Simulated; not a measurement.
# The cost of calculations on CuAlGeSe4

The system is a crystal of composition CuAlGeSe4. A run at the HSE06 level (7 atoms, 4×4×4 k mesh) took 3.3 min, on 4 threads of an Intel Xeon Platinum 8375C (Ice Lake). Every run below took under five minutes.

Cell: 7 atoms, space group I-4, edges of 6.637 Å, angles of 130.8°, 130.8° and 72.1°, 23.41 Å³ per atom. Single points with forces, stress and bands on a path, computed with an electronic-structure code. Settings: no spin polarisation. Each run used 4 threads of an Intel Xeon Platinum 8375C (Ice Lake).
- PBE (plane waves to 420 eV with PAW; 6×6×6 mesh; also fields on a grid): 16 s; gap 1.05 eV, pressure 2.1 GPa, largest force 0.273 eV/Å
- r²SCAN (plane waves to 500 eV with PAW; 6×6×6 mesh): 22 s; gap 1.34 eV, pressure 0.0 GPa, largest force 0.002 eV/Å
- HSE06 (plane waves to 420 eV with PAW; 4×4×4 mesh; also fields on a grid): 3.3 min; gap 2.06 eV, pressure 0.2 GPa, largest force 0.229 eV/Å
- PBE0 (plane waves to 420 eV with PAW; 4×4×4 mesh): 3.2 min; gap 2.72 eV, pressure 0.1 GPa, largest force 0.245 eV/Å

No ratio to PBE is drawn for r²SCAN, HSE06 or PBE0, since the runs differ in settings.

Starting cell: 7 atoms, space group I-4, edges of 6.700 Å, angles of 130.8°, 130.8° and 72.2°, 24.08 Å³ per atom. Relaxation of cell and atoms, run with an electronic-structure code. Further output: fields on a grid. Settings: plane waves to 500 eV with PAW; a 6×6×6 k mesh; no spin polarisation. r²SCAN took 74 s on 4 threads of an Intel Xeon Platinum 8375C (Ice Lake). Result: relaxed volume 23.41 Å³/atom, gap 1.34 eV.

The HSE06 run was launched with `dft run input.yaml --threads 4 --pin off --max-ram 5529MiB --backend cpu --events-out ev --progress --plain --runs-dir out`.

Times are wall-clock times, each measured once on a shared host, where other jobs can slow it. The program was a development build of December 2026, and later builds may differ in speed. Gaps are read on the k mesh, which can miss the band edges. Results belong to these settings; their convergence is not shown here.
